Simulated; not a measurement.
Timings for C5H7ClS: HF and r²SCAN

C5H7ClS (SMILES CC(=S)C1(Cl)CC1) has 14 atoms, and is taken here as neutral and with spin multiplicity 1. A run at the r²SCAN-D4/def2-SVP level (141 basis functions) took 2.1 s, on 4 threads of an Arm Neoverse V1.

Neighbour distances: C–Cl 1.77 Å, C–S 1.63 Å, C–C 1.46 to 1.52 Å, C–H 1.08 to 1.09 Å. Single points, run with an electronic-structure code. Each run used 4 threads of an Arm Neoverse V1.

Method     Basis                     Energy (hartree)  Wall time  Notes
r²SCAN-D4  def2-SVP (141 functions)  −1052.51327       2.1 s      no search from other starts
HF         STO-3G (50 functions)     −1038.78303       0.22 s

No ratio is drawn from the two times, since the runs differ in settings.

The r²SCAN-D4/def2-SVP run was launched with:
    dft run input.yaml --threads 4 --pin off --max-ram 7830MiB --events-out events.jsonl --progress --plain --runs-dir runs

Times are wall-clock times, each measured once on a shared host, where other jobs can slow it. The program was a development build of December 2026, and later builds may differ in speed. Unless noted, its times include a search for a lower state from other starts. The results hold for the settings shown, and need not be converged.
